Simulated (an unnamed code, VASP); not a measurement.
# CuGaSe2: PBEsol and r²SCAN

The system is a crystal of composition CuGaSe2. A relaxation of cell and atoms at the r²SCAN+rVV10 level (8 atoms, 12×12×2 k mesh) took 70 s in the unnamed code, on 4 threads of an Arm Neoverse V1.

Starting cell: 8 atoms, space group P6_3/mmc, edges of 3.667, 3.667 and 12.436 Å, angles of 90°, 90° and 120°, 18.10 Å³ per atom. Relaxation of cell and atoms, computed with the unnamed code. Settings: plane waves to 500 eV with PAW; a 12×12×2 k mesh; no spin polarisation. r²SCAN+rVV10 took 70 s on 4 threads of an Arm Neoverse V1. Result: relaxed volume 18.29 Å³/atom, no gap.

The cell is the same as at the start above. Single point with forces and stress, computed with VASP 6.6.1. Settings: plane waves to 600 eV with PAW (Cu, Ga_d, Se); a 6×6×2 k mesh; no spin polarisation; PBEsol. Result: no gap, pressure 0.2 GPa, largest force 0.023 eV/Å.

The r²SCAN+rVV10 run was launched with `dft run input.yaml --threads 4 --pin off --max-ram 4608MiB --backend cpu --events-out ev --progress --plain --runs-dir out`.

Each time is the wall time of a single run on a shared host, where other jobs can slow it. The unnamed code was a development build of December 2026, and later builds may differ in speed. The results hold for the settings shown, and need not be converged.
